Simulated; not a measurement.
# CH8InSi2: results and run times by method

CH8InSi2 (SMILES C[SiH2][SiH2][InH+]) has 12 atoms, and is taken here with a charge of +1 and with spin multiplicity 1. A run at the CCSD(T)/def2-SVP level (116 basis functions) needed 6.6 s, on 2 threads of an Intel Xeon 6975P-C (Granite Rapids). Every run below took under ten seconds.

Neighbour distances include: In–Si 2.57 Å, Si–Si 2.37 Å, Si–C 1.87 Å, In–H 1.71 Å. Single points, computed with an electronic-structure code. Settings: core potential. Hardware for each run: 2 threads of an Intel Xeon 6975P-C (Granite Rapids).

| Method | Basis | Energy (hartree) | Correlation energy (hartree) | Wall time | Notes |
| --- | --- | --- | --- | --- | --- |
| MP2 | def2-TZVPP (277 functions) | −810.10543 | −0.69081 | 5.4 s | 15 frozen orbitals |
| CCSD(T) | def2-SVP (116 functions) | −809.65379 | −0.49552 | 6.6 s | 15 frozen orbitals |

No cost ratio is given, since the runs differ in settings.

The CCSD(T)/def2-SVP run was launched with `dft run input.yaml --threads 2 --pin off --max-ram 4350MiB --events-out events.jsonl --progress --plain --runs-dir runs`.

Each time is the wall time of a single run on a host shared with other jobs, which makes it rough. The times of the program are those of a development build of December 2026. Unless noted, its times include a search for a lower state from other starts. The results hold for the settings shown, and need not be converged.
